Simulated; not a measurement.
# B2SiH6: results and run times by method

B2SiH6 (SMILES BB[SiH3]) has 9 atoms, and is taken here as neutral and with spin multiplicity 1. A run at the CCSD(T)/def2-TZVPP level (188 basis functions) took 16 s, on 2 threads of an Intel Xeon Platinum 8581C (Emerald Rapids). Every run below took under a minute.

Neighbour distances: B–Si 2.03 Å, B–B 1.61 Å, Si–H 1.49 Å, B–H 1.20 Å. Single points, run with an electronic-structure code. Each one ran with 2 threads of an Intel Xeon Platinum 8581C (Emerald Rapids).

| Method | Basis | Energy (hartree) | Correlation energy (hartree) | HOMO–LUMO gap (eV) | Dipole (D) | Wall time | Notes |
| --- | --- | --- | --- | --- | --- | --- | --- |
| LDA | def2-TZVPP (188 functions) | −340.94633 | – | 3.55 | – | 0.75 s |  |
| BLYP-D4 | def2-TZVPP (188 functions) | −342.71896 | – | 3.76 | – | 1.1 s |  |
| B97M-V | def2-TZVPP (188 functions) | −342.70106 | – | 4.26 | – | 4.1 s |  |
| r²SCAN-D4 | def2-TZVPP (188 functions) | −342.68127 | – | 4.23 | 0.29 | 2.0 s | also forces |
| BHLYP-D4 | def2-TZVPP (188 functions) | −342.73185 | – | 8.03 | – | 1.4 s |  |
| HSE06-D4 | def2-TZVPP (188 functions) | −342.53657 | – | 5.05 | – | 1.8 s |  |
| PBE0-D4 | def2-TZVPP (188 functions) | −342.54824 | – | 5.83 | – | 1.6 s |  |
| B2PLYP | def2-TZVPP (188 functions) | −342.56456 | – | – | – | 2.6 s | 7 frozen orbitals |
| MP2 | def2-QZVPP (364 functions) | −342.11647 | −0.34929 | – | – | 9.5 s | 7 frozen orbitals |
| RPA@PBE | def2-TZVPP (188 functions) | −342.38833 | −0.67231 | – | – | 2.4 s | 7 frozen orbitals |
| CCSD(T) | def2-TZVPP (188 functions) | −342.15113 | −0.39549 | – | – | 16 s | 7 frozen orbitals |

On like hardware and at like settings, B2PLYP/def2-TZVPP took about 2.3 times as long as BLYP-D4/def2-TZVPP, RPA@PBE/def2-TZVPP about 2.1 times and CCSD(T)/def2-TZVPP about 13 times. No ratio to BLYP-D4/def2-TZVPP is drawn for r²SCAN-D4/def2-TZVPP or MP2/def2-QZVPP, since the runs differ in settings.

The CCSD(T)/def2-TZVPP run was launched with `dft run in.yaml --threads 2 --pin off --events-out ev --progress --plain --max-ram 4352MiB`.

Times are wall-clock times, each measured once on a host shared with other jobs, which makes it rough. The times of the program are those of a development build of December 2026. Unless noted, its times include a search for a lower state from other starts. The results hold for the settings shown, and need not be converged.
